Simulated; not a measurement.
# GeSiNH6 at 3 levels of theory: results, times and hardware

GeSiNH6 (SMILES [SiH2]=[NH+][GeH3]) has 9 atoms, and is taken here with a charge of +1 and with spin multiplicity 1. A run at the BHLYP/6-31G* level (76 basis functions) took 1.1 s, on 4 threads of an Arm Neoverse V2. Every run below took under ten seconds.

Neighbour distances include: Ge–N 1.95 Å, Si–N 1.67 Å, Ge–H 1.49 Å, Si–H 1.45 Å. Single points, computed with an electronic-structure code. Each run used 2 threads of an Intel Xeon 6975P-C (Granite Rapids).

| Method | Basis | Energy (hartree) | HOMO–LUMO gap (eV) | Wall time | Notes |
| --- | --- | --- | --- | --- | --- |
| r²SCAN-D4 | def2-SVP (94 functions) | −2424.12315 | 4.45 | 0.80 s | no search from other starts |
| HF | STO-3G (38 functions) | −2394.45551 | – | 0.12 s |  |

No cost ratio is given, since the runs differ in settings.

Another geometry was used too. Neighbour distances include: Ge–N 1.84 Å, Si–N 1.72 Å, Ge–H 1.53 to 1.54 Å, Si–H 1.49 to 1.50 Å. Single point with forces, run with an electronic-structure code. Settings: 6-31G* (76 functions). BHLYP took 1.1 s on 4 threads of an Arm Neoverse V2. Result: energy −2424.18529 hartree.

The BHLYP/6-31G* run was launched with `dft run in.yaml --threads 4 --pin off --events-out ev --progress --plain --max-ram 10444MiB`.

Each time is the wall time of a single run on a shared host, where other jobs can slow it. The times of the program are those of a development build of December 2026. Unless noted, its times include a search for a lower state from other starts. The results hold for the settings shown, and need not be converged.
